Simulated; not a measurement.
# Timings for CrO3: PBE, PBE0 and more

CrO3 has 4 atoms, and is taken here as neutral and with spin multiplicity 3, which need not be its ground state. A run at the PBE0-D4/def2-TZVP level (138 basis functions) needed 10 s, on 2 threads of an Arm Neoverse V1.

Neighbour distances: Cr–O 1.53 to 1.85 Å, O–O 1.32 Å. Single points, run with an electronic-structure code. Settings: def2-TZVP (138 functions); unrestricted; no search from other starts. Each run used 2 threads of an Arm Neoverse V1.

| Method | Energy (hartree) | Wall time | Notes |
| --- | --- | --- | --- |
| PBE-D4 | −1269.75827 | 6.5 s | started from an earlier run |
| r²SCAN-D4 | −1270.05885 | 9.0 s | started from an earlier run |
| PBE0-D4 | −1269.70590 | 10 s |  |

No ratio to PBE-D4 is drawn for r²SCAN-D4 or PBE0-D4, because of different settings or a start from an earlier run. ⟨S²⟩ of the unrestricted determinant reaches 2.83, against 2.00 for a pure spin state.

The PBE0-D4 run was launched with `dft run in.yaml --threads 2 --pin off --events-out ev --progress --plain --max-ram 4352MiB`.

Each time is the wall time of a single run on a shared host, where other jobs can slow it. The times of the program are those of a development build of December 2026. The results hold for the settings shown, and need not be converged.
